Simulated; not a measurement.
# The cost of calculations on B3H4Cl

B3H4Cl has 8 atoms, and is taken here as neutral and with spin multiplicity 1. A run at the CCSD(T)/def2-TZVPP level (191 basis functions) finished in 52 s, on 2 threads of an Arm Neoverse V1.

Neighbour distances: B–Cl 1.75 Å, B–B 1.62 to 1.65 Å, B–H 1.20 to 1.21 Å. Single points, run with an electronic-structure code. Settings: def2-TZVPP (191 functions). Each one ran with 2 threads of an Arm Neoverse V1.

| Method | Energy (hartree) | Correlation energy (hartree) | HOMO–LUMO gap (eV) | Wall time | Notes |
| --- | --- | --- | --- | --- | --- |
| PBE-D4 | −536.83120 | – | – | 2.2 s |  |
| r²SCAN-D4 | −537.06816 | – | – | 4.6 s |  |
| B3LYP-D4 | −537.19822 | – | – | 2.7 s |  |
| PBE0-D4 | −536.89164 | – | 6.05 | 3.2 s |  |
| ωB97M-V | −537.08043 | – | – | 9.6 s |  |
| CCSD(T) | −536.44774 | −0.55463 | – | 52 s | 8 frozen orbitals |

At the same numerical settings on the same kind of machine, r²SCAN-D4 took about 2.1 times as long as PBE-D4, ωB97M-V about 4.4 times and CCSD(T) about 24 times.

The CCSD(T) run was launched with `dft run in.yaml --threads 2 --pin off --events-out ev --progress --plain --max-ram 4352MiB`.

Times are wall-clock times, each measured once on a host shared with other jobs, which makes it rough. The program was a development build of December 2026, and later builds may differ in speed. Unless noted, its times include a search for a lower state from other starts. The results hold for the settings shown, and need not be converged.
